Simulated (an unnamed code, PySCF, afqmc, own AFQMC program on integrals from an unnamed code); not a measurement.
# BO at 17 levels of theory: results, times and hardware

BO has 2 atoms, and is taken here with a charge of +1 and with spin multiplicity 1.

Neighbour distances: B–O 1.19 Å. The geometry need not be a minimum. Single points, run with the unnamed code.

| Method | Basis | Energy (hartree) | Correlation energy (hartree) | Wall time | Hardware | Notes |
| --- | --- | --- | --- | --- | --- | --- |
| PBE | cc-pVDZ (28 functions) | −99.43761 | – | 1.3 s | 1 thread, AMD EPYC 7R13 (Zen 3) | unrestricted |
| r²SCAN | cc-pVDZ (28 functions) | −99.49403 | – | 1.6 s | 1 thread, AMD EPYC 7R13 (Zen 3) | unrestricted |
| HF | cc-pVDZ (28 functions) | −99.08331 | – | 0.30 s | 1 thread, AMD EPYC 7R13 (Zen 3) | unrestricted |
| B3LYP | cc-pVDZ (28 functions) | −99.54833 | – | 0.46 s | 1 thread, AMD EPYC 7R13 (Zen 3) | unrestricted |
| PBE0 | cc-pVDZ (28 functions) | −99.42790 | – | 0.36 s | 1 thread, AMD EPYC 7R13 (Zen 3) | unrestricted |
| ωB97M-V | cc-pVDZ (28 functions) | −99.52562 | – | 1.0 s | 1 thread, AMD EPYC 7R13 (Zen 3) | unrestricted |
| B2PLYP | cc-pVDZ (28 functions) | −99.47129 | – | 1.1 s | 1 thread, AMD EPYC 7R13 (Zen 3) | 2 frozen orbitals; unrestricted |
| MP2 | def2-SVP (28 functions) | −99.15915 | −0.16314 | 0.27 s | 1 thread, Arm Neoverse V2 | 2 frozen orbitals; unrestricted |
| RPA@PBE | cc-pVDZ (28 functions) | −99.40865 | −0.39402 | 2.0 s | 1 thread, AMD EPYC 7R13 (Zen 3) | 2 frozen orbitals; unrestricted |
| SC-NEVPT2(8,4) | 6-31G (18 functions) | −99.14260 | – | 0.15 s | 1 thread, Arm Neoverse V2 |  |
| CCSD(T) | cc-pVDZ (28 functions) | −99.30875 | −0.27026 | 1.3 s | 1 thread, AMD EPYC 7R13 (Zen 3) | 2 frozen orbitals; unrestricted |
| CCSD(T) | cc-pVTZ (60 functions) | −99.39387 | −0.32614 | 6.5 s | 1 thread, AMD EPYC 7R13 (Zen 3) | 2 frozen orbitals; unrestricted |
| CCSDT | cc-pVDZ (28 functions) | −99.31023 | −0.27180 | 0.69 s | 1 thread, Arm Neoverse V1 | 2 frozen orbitals; density fitting |
| CCSDT(Q) | cc-pVDZ (28 functions) | −99.31236 | −0.27386 | 6.0 s | 1 thread, AMD EPYC 7R13 (Zen 3) | 2 frozen orbitals; unrestricted |
| CCSDTQ | cc-pVDZ (28 functions) | −99.31119 | −0.27270 | 49 s | 1 × NVIDIA H100 + 2 threads, AMD EPYC 7R13 (Zen 3) | 2 frozen orbitals; unrestricted |
| full CI | cc-pVDZ (28 functions) | −99.31095 | – | 19 s | 1 × NVIDIA H100 + 2 threads, AMD EPYC 7R13 (Zen 3) | 2 frozen orbitals |

No ratio to PBE/cc-pVDZ is drawn for the higher levels, because of different hardware or settings or searches for a lower state. Some correlated runs don't start from the lowest Hartree–Fock determinant. ⟨S²⟩ of the unrestricted determinant reaches 1.02, against 0.00 for a pure spin state. CCSDTQ/cc-pVDZ lies 2.44 millihartree below CCSD(T)/cc-pVDZ. The T1 diagnostic reaches 0.060, so coupled cluster is less dependable here than usual.

Another geometry was used too. Neighbour distances: B–O 1.20 Å. Single points, run with afqmc (an in-house AFQMC program). Settings: unrestricted; 8 correlated electrons; integrals made beforehand.

| Method | Basis | Energy (hartree) | Hardware | Notes |
| --- | --- | --- | --- | --- |
| AFQMC/CISD | 6-31G (18 functions) | −99.19011 | 1 thread, Intel Xeon Platinum 8488C (Sapphire Rapids) | phaseless, with the CISD trial state; statistical error 0.79 millihartree |
| AFQMC/CISD | cc-pVTZ (60 functions) | −99.39489 | 1 × NVIDIA H100 + 2 threads, AMD EPYC 7R13 (Zen 3) | phaseless, with the CISD trial state; statistical error 0.27 millihartree |

The geometry is the same as just above. Single points, run with the unnamed code.

| Method | Basis | Energy (hartree) | Correlation energy (hartree) | Wall time | Hardware | Notes |
| --- | --- | --- | --- | --- | --- | --- |
| PBE | cc-pVTZ (60 functions) | −99.46947 | – | 3.5 s | 1 thread, Arm Neoverse V2 | unrestricted |
| CCSD(T) | def2-TZVPP (62 functions) | −99.39713 | −0.32781 | 1.4 s | 1 × NVIDIA H100 + 1 thread, AMD EPYC 7R13 (Zen 3) | 2 frozen orbitals |

No cost ratio is given, since the runs differ in hardware and settings. The T1 diagnostic reaches 0.052, so coupled cluster is less dependable here than usual.

Neighbour distances: B–O 1.19 Å. Single points, run with PySCF 2.14.0 (with in-house routines). Each run used 1 thread of an Arm Neoverse V2.

| Method | Basis | Energy (hartree) | Correlation energy (hartree) | HOMO–LUMO gap (eV) | Notes |
| --- | --- | --- | --- | --- | --- |
| HF | aug-cc-pVTZ (92 functions) | −99.06798 | – | 11.16 | density fitting |
| B3LYP-D3(BJ) | ma-def2-TZVP (70 functions) | −99.58484 | – | 3.31 | density fitting |
| MP2 | aug-cc-pVTZ (92 functions) | −99.38690 | −0.31885 | – | 2 frozen orbitals |
| CCSD(T) | aug-cc-pVTZ (92 functions) | −99.39791 | −0.32986 | – | 2 frozen orbitals |

No ratio to HF/aug-cc-pVTZ is drawn for B3LYP-D3(BJ)/ma-def2-TZVP, MP2/aug-cc-pVTZ or CCSD(T)/aug-cc-pVTZ, since the runs differ in settings. MP2/aug-cc-pVTZ gives 97 % of the correlation energy of CCSD(T)/aug-cc-pVTZ. The T1 diagnostic reaches 0.050, so coupled cluster is less dependable here than usual.

The AFQMC/CISD/cc-pVTZ run was launched with `afqmc ham --method phaseless --trial cisd --walkers 4000 --populations 20 --least-time 60 --time-step 0.005 --steps-per-block 50 --equilibration-blocks 28 --max-blocks 4000 --target-error 0.00017 --factor-cut 1e-05 --start spin_pure --seed 6991 --release-times 0.24,0.51,0.99,1.62,2.4 --release-step 0.03 --release-every 3 --taylor-order 6`.

Times are wall-clock times, each measured once on a host shared with other jobs, which makes it rough. Other jobs may have used the GPU too. The unnamed code was a development build of December 2026, and later builds may differ in speed. Unless noted, its times include a search for a lower state from other starts. Results belong to these settings; their convergence is not shown here.
